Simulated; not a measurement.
# C3H8ClSi at 4 levels of theory: results, times and hardware

C3H8ClSi (SMILES CC[Si](C)Cl) has 13 atoms, and is taken here as neutral and with spin multiplicity 2. A run at the CCSD(T)/def2-SVP level (118 basis functions) finished in 52 s, on 2 threads of an Arm Neoverse V2.

Neighbour distances: Si–Cl 2.11 Å, Si–C 1.90 Å, C–C 1.54 Å, C–H 1.09 to 1.10 Å. Single points, computed with an electronic-structure code. Settings: unrestricted. Each one ran with 2 threads of an Arm Neoverse V2.

| Method | Basis | Energy (hartree) | Correlation energy (hartree) | Dipole (D) | Wall time | Notes |
| --- | --- | --- | --- | --- | --- | --- |
| PBE0 | def2-SVPD (175 functions) | −868.12576 | – | 2.47 | 9.6 s | also forces |
| MP2 | def2-TZVPP (289 functions) | −867.61886 | −0.82023 | – | 14 s | 13 frozen orbitals |
| CCSD(T) | def2-SVP (118 functions) | −867.13790 | −0.73131 | – | 52 s | 13 frozen orbitals |

No ratio to PBE0/def2-SVPD is drawn for MP2/def2-TZVPP or CCSD(T)/def2-SVP, since the runs differ in settings.

Another geometry was used too. Neighbour distances: Si–Cl 2.06 Å, Si–C 1.91 Å, C–C 1.52 Å, C–H 1.08 to 1.09 Å. Single point, computed with an electronic-structure code. Settings: def2-SVP (118 functions); unrestricted; no search from other starts. r²SCAN-D4 took 4.5 s on 2 threads of an Arm Neoverse V2. Result: energy −868.39902 hartree.

The CCSD(T)/def2-SVP run was launched with `dft run input.yaml --threads 2 --pin off --max-ram 4350MiB --events-out events.jsonl --progress --plain --runs-dir runs`.

Times are wall-clock times, each measured once on a host shared with other jobs, which makes it rough. The times of the program are those of a development build of December 2026. Unless noted, its times include a search for a lower state from other starts. Results belong to these settings; their convergence is not shown here.
